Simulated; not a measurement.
# How long does r²SCAN take for CH3FInSi?

CH3FInSi has 7 atoms, and is taken here with a charge of +1 and with spin multiplicity 1. A run at the r²SCAN-D4/def2-SVP level (87 basis functions) took 1.4 s, on 1 thread of an Intel Xeon 6975P-C (Granite Rapids). Every run below took under ten seconds.

Neighbour distances: In–C 2.65 Å, Si–F 1.57 Å, Si–C 1.72 Å, C–H 1.10 Å. No bond of normal length joins CHFInSi, H and H, which come within 0.82 Å. Single points, run with an electronic-structure code. Each one ran with 1 thread of an Intel Xeon 6975P-C (Granite Rapids).
- r²SCAN-D4 (def2-SVP, 87 functions; no search from other starts; core potential): 1.4 s; energy −618.79805 hartree, HOMO–LUMO gap 2.25 eV
- HF (STO-3G, 49 functions): 0.44 s; energy −6105.26589 hartree

No ratio is drawn from the two times, since the runs differ in settings.

The r²SCAN-D4/def2-SVP run was launched with `dft run input.yaml --threads 1 --pin off --max-ram 2610MiB --events-out events.jsonl --progress --plain --runs-dir runs`.

Each time is the wall time of a single run on a shared host, where other jobs can slow it. The times of the program are those of a development build of December 2026. Unless noted, its times include a search for a lower state from other starts. The results hold for the settings shown, and need not be converged.
